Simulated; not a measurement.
Timings for C2H2OSi: PBE, CCSD(T) and more

C2H2OSi has 6 atoms, and is taken here as neutral and with spin multiplicity 1. A run at the CCSD(T)/def2-TZVPP level (163 basis functions) took 26 s, on 2 threads of an Arm Neoverse V1.

Neighbour distances include: Si–C 1.82 to 1.99 Å, C–O 1.30 to 1.43 Å, C–C 1.72 Å, Si–H 1.51 Å. Single points, computed with an electronic-structure code. Settings: def2-TZVPP (163 functions). Hardware for each run: 2 threads of an Arm Neoverse V1.

Method     Energy (hartree)  Correlation energy (hartree)  HOMO–LUMO gap (eV)  Wall time  Notes
PBE-D4     −441.69260        –                             –                   1.6 s
r²SCAN-D4  −441.89408        –                             –                   3.3 s
B3LYP-D4   −442.02480        –                             –                   2.2 s
PBE0-D4    −441.70590        –                             3.87                1.9 s
ωB97M-V    −441.93094        –                             –                   7.5 s
CCSD(T)    −441.25350        −0.71509                      –                   26 s       8 frozen orbitals

On like hardware and at like settings, r²SCAN-D4 took about 2.1 times as long as PBE-D4, ωB97M-V about 4.8 times and CCSD(T) about 16 times.

The CCSD(T) run was launched with:
    dft run in.yaml --threads 2 --pin off --events-out ev --progress --plain --max-ram 4352MiB

Each time is the wall time of a single run on a host shared with other jobs, which makes it rough. The program was a development build of December 2026, and later builds may differ in speed. Unless noted, its times include a search for a lower state from other starts. Results belong to these settings; their convergence is not shown here.
